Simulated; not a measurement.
How long does CCSD(T) take for C2H8SiZn?

C2H8SiZn (SMILES C[SiH2][Zn][CH3]) has 12 atoms, and is taken here as neutral and with spin multiplicity 1. A run at the CCSD(T)/def2-SVP level (117 basis functions) finished in 22 s, on 2 threads of an Arm Neoverse V1. Every run below took under a minute.

Neighbour distances include: Zn–Si 2.36 Å, Zn–C 1.93 Å, Si–C 1.91 Å, Si–H 1.50 Å. Single points, computed with an electronic-structure code. Hardware for each run: 2 threads of an Arm Neoverse V1.

Method   Basis                       Energy (hartree)  Correlation energy (hartree)  Wall time  Notes
MP2      def2-TZVPP (280 functions)  −2148.49641       −1.33613                      9.0 s      12 frozen orbitals
CCSD(T)  def2-SVP (117 functions)    −2147.55481       −0.82678                      22 s       12 frozen orbitals

No cost ratio is given, since the runs differ in settings.

Another geometry was used too. Neighbour distances include: Zn–Si 2.43 Å, Zn–C 2.07 Å, Si–C 1.91 Å, Si–H 1.48 Å. Single point, computed with an electronic-structure code. Settings: def2-SVP (117 functions); no search from other starts. r²SCAN-D4 took 2.1 s on 2 threads of an Arm Neoverse V1. Result: energy −2149.40611 hartree.

The CCSD(T)/def2-SVP run was launched with:
    dft run input.yaml --threads 2 --pin off --max-ram 4350MiB --events-out events.jsonl --progress --plain --runs-dir runs

Times are wall-clock times, each measured once on a host shared with other jobs, which makes it rough. The program was a development build of December 2026, and later builds may differ in speed. Unless noted, its times include a search for a lower state from other starts. Results belong to these settings; their convergence is not shown here.
